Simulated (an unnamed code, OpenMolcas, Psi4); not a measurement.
What PBE and CCSD(T) cost for CClFGeN

CClFGeN (SMILES N#[C][Ge]([F])[Cl]) has 5 atoms, and is taken here as neutral and with spin multiplicity 4, which need not be its ground state. A run at the CCSD(T)/cc-pVDZ level (87 basis functions) needed 96 s in the unnamed code, on 1 thread of an Intel Xeon 6975P-C (Granite Rapids).

Neighbour distances: Ge–Cl 2.13 Å, Ge–F 1.73 Å, Ge–C 1.93 Å, C–N 1.15 Å. Single points, computed with the unnamed code. Settings: cc-pVDZ (87 functions); unrestricted. Hardware for each run: 1 thread of an Intel Xeon 6975P-C (Granite Rapids).

Method    Energy (hartree)  Correlation energy (hartree)  Wall time  Notes
PBE       −2728.98066       –                             20 s
SVWN5     −2723.62770       –                             11 s
r²SCAN    −2729.55968       –                             35 s
HF        −2726.46415       –                             22 s
B3LYP     −2729.73668       –                             19 s
HSE06     −2729.05605       –                             21 s
ωB97M-V   −2729.49663       –                             89 s
PBE-QIDH  −2728.51235       –                             33 s       17 frozen orbitals
MP2       −2727.07650       −0.61235                      18 s       17 frozen orbitals
RPA@PBE   −2727.39730       −1.04459                      29 s       17 frozen orbitals
CCSD(T)   −2727.13910       −0.67495                      96 s       17 frozen orbitals

No ratio to PBE is drawn for the higher levels, because of different settings or searches for a lower state. MP2 gives 91 % of the correlation energy of CCSD(T).

The geometry is the same as above. Single points, run with Psi4 1.11. Settings: cc-pVDZ (87 functions); unrestricted.

Method      Energy (hartree)  Correlation energy (hartree)  Dipole (D)  Hardware                                               Notes
SVWN5       −2723.62770       –                             2.35        1 thread, Intel Xeon 6975P-C (Granite Rapids)
r²SCAN      −2729.55944       –                             1.53        1 thread, Intel Xeon Platinum 8259CL (Cascade Lake)    also forces
HF          −2726.36255       –                             7.21        1 thread, Intel Xeon Platinum 8488C (Sapphire Rapids)
M06-2X      −2729.59206       –                             1.18        1 thread, Intel Xeon 6975P-C (Granite Rapids)
DSD-PBEP86  −2728.05127       –                             –           1 thread, Intel Xeon Platinum 8259CL (Cascade Lake)    17 frozen orbitals; density fitting for correlation
MP2         −2727.01720       −0.65466                      –           1 thread, Intel Xeon Platinum 8488C (Sapphire Rapids)  17 frozen orbitals
MP3         −2727.03126       −0.66871                      –           1 thread, Intel Xeon Platinum 8259CL (Cascade Lake)    17 frozen orbitals

The geometry is the same as above. Single points, run with OpenMolcas 26.06. Settings: cc-pVDZ (87 functions). Each run used 1 thread of an AMD EPYC 7R43 (Zen 3).

Method   Energy (hartree)  Dipole (D)  Notes
PBE      −2728.98066       1.88        unrestricted
r²SCAN   −2729.55957       1.53        unrestricted
HF       −2726.46415       2.24        unrestricted
B3LYP    −2729.73668       1.57        unrestricted
CCSD(T)  −2727.13919       –           17 frozen orbitals; restricted open-shell

The CCSD(T) (unnamed code) run was launched with:
    dft run in.yaml --threads 1 --pin off --max-ram 3480MiB --events-out events.jsonl --progress --plain --runs-dir runs

Each time is the wall time of a single run on a shared host, where other jobs can slow it. The times of the unnamed code are those of a development build of December 2026. Unless noted, its times include a search for a lower state from other starts. Results belong to these settings; their convergence is not shown here.
